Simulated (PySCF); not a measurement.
# The cost of calculations on CH5B3Cl2

CH5B3Cl2 (SMILES BCBB(Cl)Cl) has 11 atoms, and is taken here as neutral and with spin multiplicity 1. An NMR calculation at the PBE0/pcSseg-1 level (141 basis functions) needed 16 s in PySCF, on 1 thread of an Arm Neoverse V2. Every run below took under five minutes.

Neighbour distances include: B–Cl 1.75 to 1.76 Å, B–C 1.56 Å, B–B 1.68 Å, C–H 1.10 to 1.11 Å. NMR calculations, computed with PySCF 2.14.0 (with in-house routines). Settings: density fitting. Hardware for each run: 1 thread of an Arm Neoverse V2.

| Method | Basis | Mean C shielding (ppm) | Mean H shielding (ppm) | HOMO–LUMO gap (eV) | Wall time | Notes |
| --- | --- | --- | --- | --- | --- | --- |
| CAM-B3LYP | pcSseg-2 (300 functions) | 121.3 | 25.10 | 8.44 | 61 s |  |
| PBE0 | pcSseg-1 (141 functions) | 122.8 | 24.93 | 5.97 | 16 s | also field gradients and fields on a grid |

No ratio is drawn from the two times, since the runs differ in settings.

Each time is the wall time of a single run on a host shared with other jobs, which makes it rough. Results belong to these settings; their convergence is not shown here.
